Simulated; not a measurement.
# The cost of calculations on C3H8BZn

C3H8BZn has 13 atoms, and is taken here with a charge of +1 and with spin multiplicity 1. A run at the r²SCAN-D4/def2-SVP level (127 basis functions) needed 3.0 s, on 2 threads of an Arm Neoverse V1.

Neighbour distances include: Zn–B 2.08 Å, C–C 1.52 to 1.55 Å, B–C 1.51 Å, C–H 1.09 to 1.10 Å. Single points, computed with an electronic-structure code. Hardware for each run: 2 threads of an Arm Neoverse V1.

| Method | Basis | Energy (hartree) | Wall time | Notes |
| --- | --- | --- | --- | --- |
| r²SCAN-D4 | def2-SVP (127 functions) | −1922.60141 | 3.0 s | no search from other starts |
| HF | STO-3G (46 functions) | −1898.34981 | 0.89 s |  |

No ratio is drawn from the two times, since the runs differ in settings.

The r²SCAN-D4/def2-SVP run was launched with `dft run input.yaml --threads 2 --pin off --max-ram 4350MiB --events-out events.jsonl --progress --plain --runs-dir runs`.

Times are wall-clock times, each measured once on a shared host, where other jobs can slow it. The program was a development build of December 2026, and later builds may differ in speed. Unless noted, its times include a search for a lower state from other starts. Results belong to these settings; their convergence is not shown here.
